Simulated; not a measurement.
# What PBEsol and HSE06 cost for Y3In5O12

The system is a periodic cell of composition Y3In5O12. A run at the HSE06 level (80 atoms, 1×1×1 k mesh) finished in 29 s, on one NVIDIA GB300 GPU and 8 threads of an Arm Neoverse V2.

Cell: 80 atoms, space group P1, edges of 10.315 Å, angles of 90°, 13.72 Å³ per atom. Single point with forces, populations and analysis of states, run with an electronic-structure code. Settings: plane waves to 420 eV with PAW; a 1×1×1 k mesh; no spin polarisation. HSE06 took 29 s on one NVIDIA GB300 GPU and 8 threads of an Arm Neoverse V2. Result: gap 3.58 eV, largest force 0.196 eV/Å.

Starting cell: 80 atoms, space group P1, edges of 10.307 Å, angles of 90°, 13.69 Å³ per atom. Relaxation of the atoms and part of the cell, computed with an electronic-structure code. Further output: populations. Settings: plane waves to 420 eV with PAW; a 1×1×1 shifted k mesh; no spin polarisation; symmetry off. PBEsol took 8.8 s on one NVIDIA GB300 GPU and 8 threads of an Arm Neoverse V2. Result: relaxed volume 13.72 Å³/atom, gap 2.69 eV.

The HSE06 run was launched with `dft run in.yaml --threads 8 --pin off --max-ram 118750MiB --runs-dir r --events-out ev --progress --plain --backend cuda --devices 0,`.

Times are wall-clock times, each measured once on a shared host, where other jobs can slow it. Other jobs may have used the GPU too. The times of the program are those of a development build of December 2026. Gaps are read on the k mesh, which can miss the band edges. The results hold for the settings shown, and need not be converged.
